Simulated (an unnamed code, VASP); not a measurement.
# Timings for Tl2SbP3: PBEsol and r²SCAN

The system is a crystal of composition Tl2SbP3. A relaxation of cell and atoms at the r²SCAN+rVV10 level (6 atoms, 4×4×6 k mesh) took 69 min in VASP, with 1 MPI rank on an AMD EPYC (Zen 5).

Starting cell: 6 atoms, space group Cmmm, edges of 6.903, 6.903 and 4.090 Å, angles of 90°, 90° and 132.4°, 24.01 Å³ per atom. Relaxation of cell and atoms, run with VASP 6.6.1. Settings: plane waves to 550 eV with PAW (P, Sb, Tl_d); a 4×4×6 k mesh; no spin polarisation. r²SCAN+rVV10 took 69 min with 1 MPI rank on an AMD EPYC (Zen 5). Result: relaxed volume 24.16 Å³/atom, no gap.

The time of r²SCAN+rVV10 includes a first relaxation with PBE, which took 7.1 min.

Starting cell: 6 atoms, space group Cmmm, edges of 7.054, 7.054 and 4.747 Å, angles of 90°, 90° and 129.4°, 30.42 Å³ per atom. Relaxation of cell and atoms, run with the unnamed code. Further output: fields on a grid. Settings: plane waves to 420 eV with PAW; a 4×4×4 k mesh; no spin polarisation; PBEsol. Result: relaxed volume 24.01 Å³/atom, no gap.

Each step of the r²SCAN+rVV10 run was launched with `mpirun -np 1 vasp_std > vasp.out`.

Each time is the wall time of a single run on a shared host, where other jobs can slow it. The unnamed code was a development build of December 2026. Results belong to these settings; their convergence is not shown here.
